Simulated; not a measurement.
# C22H20Hf: results and run times by method

C22H20Hf has 43 atoms, and is taken here with a charge of +1 and with spin multiplicity 2. A run at the PBE0-D4/def2-TZVP level (842 basis functions) finished in 21 s, on one NVIDIA H100 GPU and 2 threads of an AMD EPYC 7R13 (Zen 3).

Neighbour distances: Hf–C 2.28 to 2.57 Å, C–C 1.40 to 1.43 Å, C–H 1.09 to 1.10 Å. Single points, computed with an electronic-structure code. Settings: def2-TZVP (842 functions); unrestricted; no search from other starts; density fitting; core potential. Hardware for each run: one NVIDIA H100 GPU and 2 threads of an AMD EPYC 7R13 (Zen 3).

| Method | Energy (hartree) | Wall time | Notes |
| --- | --- | --- | --- |
| LDA | −890.54206 | 12 s | started from an earlier run |
| PBE-D4 | −897.44273 | 14 s | started from an earlier run |
| PBE0-D4 | −897.48524 | 21 s |  |

No ratio to PBE-D4 is drawn for PBE0-D4, since the runs differ in settings.

The PBE0-D4 run was launched with `dft run in.yaml --threads 2 --pin off --events-out ev --progress --plain --max-ram 32768MiB --backend cuda --devices 0, --max-vram 18GiB`.

Each time is the wall time of a single run on a shared host, where other jobs can slow it. Other jobs may have used the GPU too. The program was a development build of December 2026, and later builds may differ in speed. Results belong to these settings; their convergence is not shown here.
